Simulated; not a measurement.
# What HF and r²SCAN cost for CuBHSO2F

CuBHSO2F has 7 atoms, and is taken here as neutral and with spin multiplicity 1. A run at the r²SCAN-D4/def2-SVP level (110 basis functions) took 2.4 s, on 2 threads of an Arm Neoverse V2. Every run below took under ten seconds.

Neighbour distances include: Cu–S 2.20 Å, Cu–O 2.07 to 2.27 Å, Cu–B 2.44 Å, S–O 1.76 Å. Single points, run with an electronic-structure code. Hardware for each run: 2 threads of an Arm Neoverse V2.

| Method | Basis | Energy (hartree) | Wall time | Notes |
| --- | --- | --- | --- | --- |
| r²SCAN-D4 | def2-SVP (110 functions) | −2313.83558 | 2.4 s | no search from other starts |
| HF | STO-3G (48 functions) | −2284.33632 | 1.8 s |  |

No ratio is drawn from the two times, since the runs differ in settings.

The r²SCAN-D4/def2-SVP run was launched with `dft run input.yaml --threads 2 --pin off --max-ram 4350MiB --events-out events.jsonl --progress --plain --runs-dir runs`.

Each time is the wall time of a single run on a shared host, where other jobs can slow it. The times of the program are those of a development build of December 2026. Unless noted, its times include a search for a lower state from other starts. The results hold for the settings shown, and need not be converged.
